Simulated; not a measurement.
# Timings for C5H7BClN: r²SCAN, CCSD(T) and more

C5H7BClN (SMILES [BH3-][n+]1ccc(Cl)cc1) has 15 atoms, and is taken here as neutral and with spin multiplicity 1. A run at the CCSD(T)/def2-SVP level (151 basis functions) took 43 s, on 4 threads of an Arm Neoverse V1. Every run below took under a minute.

Neighbour distances include: C–Cl 1.73 Å, C–N 1.35 Å, C–C 1.39 to 1.40 Å, B–N 1.60 Å. Single points, run with an electronic-structure code. Each one ran with 4 threads of an Arm Neoverse V1.

| Method | Basis | Energy (hartree) | Correlation energy (hartree) | Wall time | Notes |
| --- | --- | --- | --- | --- | --- |
| MP2 | def2-TZVPP (357 functions) | −733.44606 | −1.30507 | 13 s | 12 frozen orbitals |
| CCSD(T) | def2-SVP (151 functions) | −732.84007 | −1.15777 | 43 s | 12 frozen orbitals |

No ratio is drawn from the two times, since the runs differ in settings.

Another geometry was used too. Neighbour distances include: C–Cl 1.72 Å, C–N 1.33 Å, C–C 1.38 to 1.39 Å, B–N 1.56 Å. Single point, run with an electronic-structure code. Settings: def2-SVP (151 functions); no search from other starts. r²SCAN-D4 took 2.3 s on 4 threads of an Arm Neoverse V1. Result: energy −734.00325 hartree.

The CCSD(T)/def2-SVP run was launched with `dft run input.yaml --threads 4 --pin off --max-ram 7830MiB --events-out events.jsonl --progress --plain --runs-dir runs`.

Times are wall-clock times, each measured once on a shared host, where other jobs can slow it. The times of the program are those of a development build of December 2026. Unless noted, its times include a search for a lower state from other starts. Results belong to these settings; their convergence is not shown here.
